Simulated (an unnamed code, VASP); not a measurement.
# What PBEsol and HSE06 cost for CaS

The system is a periodic cell of composition CaS. A run at the HSE06 level (64 atoms, 1×1×1 shifted k mesh) finished in 9.2 min in the unnamed code, on 7 threads of an Arm Neoverse V2.

Cell: 64 atoms, space group Fm-3m, edges of 11.266 Å, angles of 90°, 22.34 Å³ per atom. Single points with forces, populations and analysis of states, computed with the unnamed code. Settings: no spin polarisation.

| Method | Basis | k mesh | Gap (eV) | Wall time | Hardware | Notes |
| --- | --- | --- | --- | --- | --- | --- |
| PBEsol | PAW, 420 eV | 1×1×1 shifted | 2.89 | 44 s | 7 threads, Arm Neoverse V2 | symmetry off; also stress |
| r²SCAN | PAW, 500 eV | 1×1×1 shifted | 3.44 | 84 s | 7 threads, Arm Neoverse V2 | symmetry off |
| HSE06 | PAW, 420 eV | 1×1×1 shifted | 4.09 | 9.2 min | 7 threads, Arm Neoverse V2 | symmetry off |
| HSE06 | PAW, 420 eV | 1×1×1 | 3.31 | 29 s | 1 × NVIDIA GB300 + 8 threads, Arm Neoverse V2 |  |

No ratio to PBEsol is drawn for r²SCAN, HSE06 (CPU) or HSE06 (GPU), since the runs differ in hardware or settings. From PBEsol to HSE06 (CPU) the gap goes from 2.89 to 4.09 eV.

The cell is the same as above. Single points, computed with VASP 6.6.1. Settings: a 1×1×1 k mesh; no spin polarisation.

| Method | Basis | Gap (eV) | Pressure (GPa) | Hardware | Notes |
| --- | --- | --- | --- | --- | --- |
| PBEsol | PAW (Ca_sv, S), 500 eV | 2.11 | 0.9 | 1 MPI rank, AMD EPYC 7R13 (Zen 3) |  |
| r²SCAN | PAW (Ca_sv, S), 550 eV | 2.69 | 3.2 | 1 MPI rank, Intel Xeon Platinum 8488C (Sapphire Rapids) |  |
| HSE06 | PAW (Ca_sv, S), 400 eV | 3.31 | 3.0 | 1 × NVIDIA H100 + 4 MPI ranks, AMD EPYC 7R13 (Zen 3) | PRECFOCK = Fast |

The HSE06 (unnamed code, CPU) run was launched with `dft run in.yaml --threads 7 --pin off --max-ram 13300MiB --runs-dir r --events-out ev --progress --plain`.

Each time is the wall time of a single run on a shared host, where other jobs can slow it. Other jobs may have used the GPU too. The unnamed code was a development build of December 2026, and later builds may differ in speed. Gaps are read on the k mesh, which can miss the band edges. The results hold for the settings shown, and need not be converged.
